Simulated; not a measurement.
# How long does HSE06 take for CH6BNO2?

CH6BNO2 has 11 atoms, and is taken here with a charge of +1 and with spin multiplicity 2. A run at the HSE06/def2-SVP level (100 basis functions) needed 1.2 s, on 4 threads of an Intel Xeon Platinum 8375C (Ice Lake). Every run below took under ten seconds.

Neighbour distances include: C–O 1.31 Å, B–O 1.44 Å, C–N 1.32 Å, B–C 1.61 Å. Single points, run with an electronic-structure code. Hardware for each run: 4 threads of an Intel Xeon Platinum 8375C (Ice Lake).

| Method | Basis | Energy (hartree) | Wall time | Notes |
| --- | --- | --- | --- | --- |
| B97 | def2-mTZVP (123 functions) | −271.44659 | 8.5 s | restricted open-shell; also forces |
| HSE06 | def2-SVP (100 functions) | −270.93067 | 1.2 s | unrestricted; no search from other starts; density fitting |

No ratio is drawn from the two times, since the runs differ in settings.

The HSE06/def2-SVP run was launched with `dft run in.yaml --threads 4 --pin off --events-out ev --progress --plain --max-ram 10444MiB`.

Times are wall-clock times, each measured once on a host shared with other jobs, which makes it rough. The program was a development build of December 2026, and later builds may differ in speed. Unless noted, its times include a search for a lower state from other starts. The results hold for the settings shown, and need not be converged.
